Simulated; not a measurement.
What r²SCAN and CCSD(T) cost for C4H8AlCl

C4H8AlCl (SMILES [CH2-][CH+][CH]1[Cl+][AlH-]1[CH3]) has 14 atoms, and is taken here as neutral and with spin multiplicity 1. A run at the CCSD(T)/def2-SVP level (132 basis functions) needed 62 s, on 2 threads of an AMD EPYC (Zen 3). Every run below took under five minutes.

Neighbour distances include: Al–Cl 2.44 Å, C–Cl 1.98 Å, Al–C 1.96 to 2.00 Å, C–C 1.35 to 1.46 Å. Single points, run with an electronic-structure code. Each one ran with 2 threads of an AMD EPYC (Zen 3).

Method   Basis                       Energy (hartree)  Correlation energy (hartree)  Wall time  Notes
MP2      def2-TZVPP (320 functions)  −858.54491        −0.94332                      42 s       14 frozen orbitals
CCSD(T)  def2-SVP (132 functions)    −858.03568        −0.84738                      62 s       14 frozen orbitals

No ratio is drawn from the two times, since the runs differ in settings.

Another geometry was used too. Neighbour distances include: Al–Cl 2.22 Å, C–Cl 1.89 Å, Al–C 1.98 to 2.04 Å, C–C 1.33 to 1.46 Å. Single point, run with an electronic-structure code. Settings: def2-SVP (132 functions); no search from other starts. r²SCAN-D4 took 7.6 s on 2 threads of an AMD EPYC (Zen 3). Result: energy −859.35151 hartree, HOMO–LUMO gap 4.49 eV.

The CCSD(T)/def2-SVP run was launched with:
    dft run input.yaml --threads 2 --pin off --max-ram 5220MiB --events-out events.jsonl --progress --plain --runs-dir runs

Each time is the wall time of a single run on a shared host, where other jobs can slow it. The times of the program are those of a development build of December 2026. Unless noted, its times include a search for a lower state from other starts. The results hold for the settings shown, and need not be converged.
